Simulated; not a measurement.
# What PBEsol and HSE06 cost for Cs7InPb8Br24

The system is a supercell of composition Cs7InPb8Br24 with a charge of +2 per cell. A run at the HSE06 level (40 atoms, 1×1×1 shifted k mesh) finished in 24 s, on one NVIDIA GB300 GPU and 8 threads of an Arm Neoverse V2. Every run below took under a minute.

Cell: 40 atoms, edges of 11.763 Å, angles of 90°, 40.69 Å³ per atom. Single point with forces, populations and analysis of states, run with an electronic-structure code. Settings: plane waves to 420 eV with PAW; a 1×1×1 shifted k mesh; no spin polarisation; symmetry off. HSE06 took 24 s on one NVIDIA GB300 GPU and 8 threads of an Arm Neoverse V2. Result: gap 2.82 eV, largest force 0.078 eV/Å.

Starting cell: 40 atoms, edges of 11.763 Å, angles of 90°, 40.69 Å³ per atom. Its atoms' positions may differ from those above. Relaxation of the atoms, computed with an electronic-structure code. Further output: populations. Settings: plane waves to 420 eV with PAW; a 1×1×1 shifted k mesh; no spin polarisation; symmetry off. PBEsol took 39 s on one NVIDIA GB300 GPU and 8 threads of an Arm Neoverse V2. Result: gap 1.95 eV.

The HSE06 run was launched with `dft run in.yaml --threads 8 --pin off --max-ram 118750MiB --runs-dir r --events-out ev --progress --plain --backend cuda --devices 0,`.

Each time is the wall time of a single run on a host shared with other jobs, which makes it rough. Other jobs may have used the GPU too. The times of the program are those of a development build of December 2026. Gaps lie between the cell's highest filled and lowest empty level on the k mesh. The results hold for the settings shown, and need not be converged.
